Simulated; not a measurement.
What HF and r²SCAN cost for CHO2S

CHO2S (SMILES O=S1[CH+]O1) has 5 atoms, and is taken here with a charge of +1 and with spin multiplicity 1. A run at the r²SCAN-D4/def2-SVP level (65 basis functions) finished in 2.7 s, on 1 thread of an Intel Xeon at 2.5 GHz (Skylake/Cascade Lake). Every run below took under ten seconds.

Neighbour distances: S–O 1.40 to 1.96 Å, C–S 1.86 Å, C–O 1.22 Å, C–H 1.09 Å. Single points, computed with an electronic-structure code. Each one ran with 1 thread of an Intel Xeon at 2.5 GHz (Skylake/Cascade Lake).

Method     Basis                    Energy (hartree)  Wall time  Notes
r²SCAN-D4  def2-SVP (65 functions)  −586.50061        2.7 s      no search from other starts
HF         STO-3G (25 functions)    −578.35398        0.59 s

No ratio is drawn from the two times, since the runs differ in settings.

The r²SCAN-D4/def2-SVP run was launched with:
    dft run input.yaml --threads 1 --pin off --max-ram 2610MiB --events-out events.jsonl --progress --plain --runs-dir runs

Times are wall-clock times, each measured once on a host shared with other jobs, which makes it rough. The times of the program are those of a development build of December 2026. Unless noted, its times include a search for a lower state from other starts. The results hold for the settings shown, and need not be converged.
